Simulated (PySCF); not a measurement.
# Timings for C4H8F3N: r²SCAN, PBE0 and more

C4H8F3N (SMILES CN(C)CC(F)(F)F) has 16 atoms, and is taken here as neutral and with spin multiplicity 1. A run at the PBE0-D3(BJ)/6-311++G(2d,2p) level (296 basis functions) needed 20 s in PySCF, on 1 thread of an Arm Neoverse V1.

Neighbour distances: C–F 1.34 Å, C–N 1.43 to 1.44 Å, C–C 1.52 Å, C–H 1.10 to 1.11 Å. Single points, computed with PySCF 2.14.0 (with in-house routines). Settings: density fitting.
- r²SCAN-D3(BJ) (aug-cc-pVDZ, 256 functions): 50 s on 1 thread of an Arm Neoverse N1; energy −511.33894 hartree, HOMO–LUMO gap 5.22 eV, dipole 1.84 D
- PBE0-D3(BJ) (6-311++G(2d,2p), 296 functions): 20 s on 1 thread of an Arm Neoverse V1; energy −511.16173 hartree, HOMO–LUMO gap 6.29 eV, dipole 1.90 D
- ωB97X-D3(BJ) (ma-def2-TZVP, 328 functions; also fields on a grid): 52 s on 1 thread of an Intel Xeon Platinum 8259CL (Cascade Lake); energy −511.85960 hartree, HOMO–LUMO gap 9.94 eV, dipole 1.86 D

No ratio to r²SCAN-D3(BJ)/aug-cc-pVDZ is drawn for PBE0-D3(BJ)/6-311++G(2d,2p) or ωB97X-D3(BJ)/ma-def2-TZVP, since the runs differ in hardware and settings.

Times are wall-clock times, each measured once on a host shared with other jobs, which makes it rough. The results hold for the settings shown, and need not be converged.
